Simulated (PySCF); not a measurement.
# How long does B3LYP take for C3H4AlN?

C3H4AlN (SMILES C#[C][AlH2-][N+]#C) has 9 atoms, and is taken here as neutral and with spin multiplicity 1. An NMR calculation at the B3LYP/pcSseg-2 level (243 basis functions) took 19 s in PySCF, on 1 thread of an Arm Neoverse V1.

Neighbour distances include: Al–N 2.06 Å, Al–C 1.94 Å, C–N 1.15 Å, C–C 1.22 Å. NMR calculations, computed with PySCF 2.14.0 (with in-house routines). Settings: pcSseg-2 (243 functions); density fitting. Each one ran with 1 thread of an Arm Neoverse V1.

| Method | Mean C shielding (ppm) | Mean H shielding (ppm) | HOMO–LUMO gap (eV) | Wall time |
| --- | --- | --- | --- | --- |
| B97-D | 78.9 | 28.04 | 3.29 | 28 s |
| PBE | 74.5 | 27.72 | 3.28 | 29 s |
| B3LYP | 73.9 | 28.08 | 4.98 | 19 s |
| BHandHLYP | 76.2 | 28.18 | 7.63 | 19 s |
| PBE0 | 76.6 | 27.90 | 5.49 | 20 s |

With matching settings and hardware, PBE0 took about 0.71 times as long as PBE. A ratio under one can come from fewer iterations or a quieter host.

Times are wall-clock times, each measured once on a shared host, where other jobs can slow it. Results belong to these settings; their convergence is not shown here.
